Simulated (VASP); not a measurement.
The cost of calculations on RaCo

The system is a crystal of composition RaCo. A run at the r²SCAN level (2 atoms, 8×8×8 k mesh) needed 4.6 min in VASP, with 1 MPI rank on an Intel Xeon. Every run below took under five minutes.

Cell: 2 atoms, space group Pm-3m, edges of 4.053 Å, angles of 90°, 33.28 Å³ per atom. Single point with populations and fields on a grid, computed with VASP 6.6.1. Settings: plane waves to 660 eV with PAW (Co, Ra_sv); an 8×8×8 k mesh; spin-polarised. r²SCAN took 4.6 min with 1 MPI rank on an Intel Xeon. Result: no gap, pressure 0.0 GPa, net moment 1.23 μB.

The time of r²SCAN includes a first step with PBE, which took 82 s.

Another cell: 2 atoms, space group Pm-3m, edges of 4.038 Å, angles of 90°, 32.93 Å³ per atom. Single point with populations, run with VASP 6.6.1. Settings: plane waves to 600 eV with PAW (Co, Ra_sv); a 6×6×6 k mesh; spin-polarised. PBE took 52 s with 1 MPI rank on an AMD EPYC (Zen 5). Result: no gap, pressure −1.5 GPa, net moment 1.25 μB.

Each step of the r²SCAN run was launched with:
    mpirun -np 1 vasp_std > vasp.out

Each time is the wall time of a single run on a shared host, where other jobs can slow it. Results belong to these settings; their convergence is not shown here.
